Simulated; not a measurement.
# Si2NHF at 4 levels of theory: results, times and hardware

Si2NHF (SMILES F[SiH-]N=[Si]) has 5 atoms, and is taken here with a charge of −1 and with spin multiplicity 1. A run at the CCSD(T)/def2-SVPD level (99 basis functions) finished in 6.3 s, on 1 thread of an Intel Xeon 6975P-C (Granite Rapids).

Neighbour distances: Si–F 1.73 Å, Si–N 1.59 to 1.78 Å, Si–H 1.55 Å. Single points, computed with an electronic-structure code. Hardware for each run: 1 thread of an Intel Xeon 6975P-C (Granite Rapids).

| Method | Basis | Energy (hartree) | Correlation energy (hartree) | HOMO–LUMO gap (eV) | Wall time | Notes |
| --- | --- | --- | --- | --- | --- | --- |
| PBE0 | def2-TZVPD (172 functions) | −733.93995 | – | 2.64 | 3.3 s | also forces |
| MP2 | def2-TZVPPD (190 functions) | −733.16002 | −0.69540 | – | 5.7 s | 12 frozen orbitals |
| CCSD(T) | def2-SVPD (99 functions) | −732.69678 | −0.62058 | – | 6.3 s | 12 frozen orbitals |

No ratio to PBE0/def2-TZVPD is drawn for MP2/def2-TZVPPD or CCSD(T)/def2-SVPD, since the runs differ in settings.

Another geometry was used too. Neighbour distances: Si–F 1.76 Å, Si–N 1.60 to 1.74 Å, Si–H 1.53 Å. Single point, run with an electronic-structure code. Settings: def2-SVPD (99 functions); no search from other starts. r²SCAN-D4 took 1.4 s on 1 thread of an Intel Xeon 6975P-C (Granite Rapids). Result: energy −733.83529 hartree, HOMO–LUMO gap 1.27 eV.

The highest filled level lies above zero in at least one run, where the extra charge is then held only by the finite basis.

The CCSD(T)/def2-SVPD run was launched with `dft run input.yaml --threads 1 --pin off --max-ram 2610MiB --events-out events.jsonl --progress --plain --runs-dir runs`.

Times are wall-clock times, each measured once on a shared host, where other jobs can slow it. The program was a development build of December 2026, and later builds may differ in speed. Unless noted, its times include a search for a lower state from other starts. The results hold for the settings shown, and need not be converged.
